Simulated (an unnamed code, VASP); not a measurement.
# What HSE06 cost for Cs8Sn7Br24

The system is a supercell of composition Cs8Sn7Br24 with a charge of −2 per cell. A run at the HSE06 level (39 atoms, 1×1×1 shifted k mesh) finished in 13 s in the unnamed code, on one NVIDIA GB200 GPU and 8 threads of an Arm Neoverse V2.

Cell: 39 atoms, edges of 11.500 Å, angles of 90°, 39.00 Å³ per atom. Single point with forces, populations and analysis of states, computed with the unnamed code. Settings: plane waves to 420 eV with PAW; a 1×1×1 shifted k mesh; no spin polarisation; symmetry off. HSE06 took 13 s on one NVIDIA GB200 GPU and 8 threads of an Arm Neoverse V2. Result: gap 3.08 eV, largest force 0.069 eV/Å.

The cell is the same as above. Single point with forces and stress, computed with VASP 6.6.1. Settings: plane waves to 400 eV with PAW (Br, Cs_sv, Sn_d); a 1×1×1 shifted k mesh; no spin polarisation; symmetry off. PBEsol result: largest force 0.027 eV/Å.

The HSE06 run was launched with `dft run in.yaml --threads 8 --pin off --max-ram 118750MiB --runs-dir r --events-out ev --progress --plain --backend cuda --devices 0, --max-vram 170GiB`.

Each time is the wall time of a single run on a shared host, where other jobs can slow it. Other jobs may have used the GPU too. The unnamed code was a development build of December 2026, and later builds may differ in speed. Gaps lie between the cell's highest filled and lowest empty level on the k mesh. Results belong to these settings; their convergence is not shown here.
